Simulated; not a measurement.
# What PBE and CCSD(T) cost for Sn2O

Sn2O has 3 atoms, and is taken here as neutral and with spin multiplicity 5, which need not be its ground state. A run at the CCSD(T)/def2-TZVPP level (131 basis functions) finished in 37 s, on 2 threads of an Arm Neoverse V2, building on an earlier run. Every run below took under a minute.

Neighbour distances: Sn–Sn 2.99 Å, Sn–O 2.10 Å. Single points, run with an electronic-structure code. Settings: unrestricted; no search from other starts; core potential; started from an earlier run. Each run used 2 threads of an Arm Neoverse V2.

| Method | Basis | Energy (hartree) | Correlation energy (hartree) | Wall time | Notes |
| --- | --- | --- | --- | --- | --- |
| LDA | def2-TZVP (131 functions) | −502.55237 | – | 2.1 s |  |
| PBE-D4 | def2-TZVP (131 functions) | −503.68944 | – | 6.0 s |  |
| B97M-V | def2-TZVP (131 functions) | −503.72493 | – | 25 s |  |
| r²SCAN-D4 | def2-TZVP (131 functions) | −503.88768 | – | 14 s |  |
| B3LYP-D4 | def2-TZVP (131 functions) | −503.90766 | – | 7.5 s |  |
| HSE06-D4 | def2-TZVP (131 functions) | −503.68670 | – | 9.5 s |  |
| PBE0-D4 | def2-TZVP (131 functions) | −503.69195 | – | 57 s |  |
| PBE-QIDH | def2-TZVP (131 functions) | −503.27139 | – | 7.5 s | 9 frozen orbitals |
| MP2 | def2-TZVP (131 functions) | −502.30609 | −0.74709 | 3.2 s | 9 frozen orbitals |
| RPA@PBE | def2-TZVP (131 functions) | −502.60827 | −1.13782 | 6.5 s | 9 frozen orbitals |
| CCSD(T) | def2-TZVPP (131 functions) | −502.33017 | −0.77118 | 37 s | 9 frozen orbitals |

No ratio to PBE-D4/def2-TZVP is drawn for the higher levels, because of different settings or a start from an earlier run.

The CCSD(T)/def2-TZVPP run was launched with `dft run in.yaml --threads 2 --pin off --events-out ev --progress --plain --max-ram 4352MiB`.

Each time is the wall time of a single run on a shared host, where other jobs can slow it. The program was a development build of December 2026, and later builds may differ in speed. The results hold for the settings shown, and need not be converged.
